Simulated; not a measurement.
# Timings for CH2NaOSi: HF and r²SCAN

CH2NaOSi has 6 atoms, and is taken here with a charge of −1 and with spin multiplicity 1. A run at the r²SCAN-D4/def2-SVPD level (101 basis functions) needed 1.5 s, on 2 threads of an Arm Neoverse V2.

Neighbour distances include: Na–Si 2.69 Å, Si–O 1.64 Å, Si–C 1.83 Å, Na–O 2.08 Å. Single points, run with an electronic-structure code. Each one ran with 2 threads of an Arm Neoverse V2.
- r²SCAN-D4 (def2-SVPD, 101 functions; no search from other starts): 1.5 s; energy −565.86074 hartree
- HF (STO-3G, 30 functions): 0.08 s; energy −557.48359 hartree

No ratio is drawn from the two times, since the runs differ in settings.

The r²SCAN-D4/def2-SVPD run was launched with `dft run input.yaml --threads 2 --pin off --max-ram 4350MiB --events-out events.jsonl --progress --plain --runs-dir runs`.

Each time is the wall time of a single run on a shared host, where other jobs can slow it. The program was a development build of December 2026, and later builds may differ in speed. Unless noted, its times include a search for a lower state from other starts. Results belong to these settings; their convergence is not shown here.
